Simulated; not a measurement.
How long does r²SCAN take for LiSiNH2O?

LiSiNH2O (SMILES [LiH-][NH+]=[Si]=O) has 6 atoms, and is taken here as neutral and with spin multiplicity 1. A run at the r²SCAN-D4/def2-SVP level (65 basis functions) took 2.3 s, on 1 thread of an Arm Neoverse V2. Every run below took under ten seconds.

Neighbour distances include: Si–O 1.49 Å, Si–N 1.60 Å, Li–N 2.08 Å, N–H 1.01 Å. Single points, run with an electronic-structure code. Each one ran with 1 thread of an Arm Neoverse V2.

Method     Basis                    Energy (hartree)  Wall time  Notes
r²SCAN-D4  def2-SVP (65 functions)  −427.82585        2.3 s      no search from other starts
HF         STO-3G (26 functions)    −421.54528        0.10 s

No cost ratio is given, since the runs differ in settings.

The r²SCAN-D4/def2-SVP run was launched with:
    dft run input.yaml --threads 1 --pin off --max-ram 2610MiB --events-out events.jsonl --progress --plain --runs-dir runs

Each time is the wall time of a single run on a host shared with other jobs, which makes it rough. The program was a development build of December 2026, and later builds may differ in speed. Unless noted, its times include a search for a lower state from other starts. The results hold for the settings shown, and need not be converged.
